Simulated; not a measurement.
# What r²SCAN and PBE0 cost for CHClGe

CHClGe has 4 atoms, and is taken here as neutral and with spin multiplicity 1. A geometry optimisation at the PBE0/def2-TZVP level (122 basis functions) took 76 s, on 1 thread of an Intel Xeon Platinum 8488C (Sapphire Rapids). Every run below took under five minutes.

Neighbour distances: Ge–Cl 2.50 Å, Ge–C 1.81 Å, C–Cl 1.82 Å, C–H 1.07 Å. Single points, computed with an electronic-structure code. Each run used 2 threads of an Arm Neoverse V1.

| Method | Basis | Energy (hartree) | Wall time | Notes |
| --- | --- | --- | --- | --- |
| r²SCAN-D4 | def2-SVP (69 functions) | −2575.33494 | 1.1 s | no search from other starts |
| HF | STO-3G (33 functions) | −2544.19867 | 0.16 s |  |

No ratio is drawn from the two times, since the runs differ in settings.

Neighbour distances at the start: Ge–Cl 2.50 Å, Ge–C 1.81 Å, C–Cl 1.82 Å, C–H 1.07 Å. Geometry optimisation, computed with an electronic-structure code. Settings: def2-TZVP (122 functions). PBE0 took 76 s on 1 thread of an Intel Xeon Platinum 8488C (Sapphire Rapids). Result: energy −2575.40209 hartree, dipole 1.65 D.

The PBE0/def2-TZVP run was launched with `dft run in.yaml --threads 1 --pin off --events-out ev --progress --plain --max-ram 2176MiB`.

Each time is the wall time of a single run on a host shared with other jobs, which makes it rough. The times of the program are those of a development build of December 2026. Unless noted, its times include a search for a lower state from other starts. The results hold for the settings shown, and need not be converged.
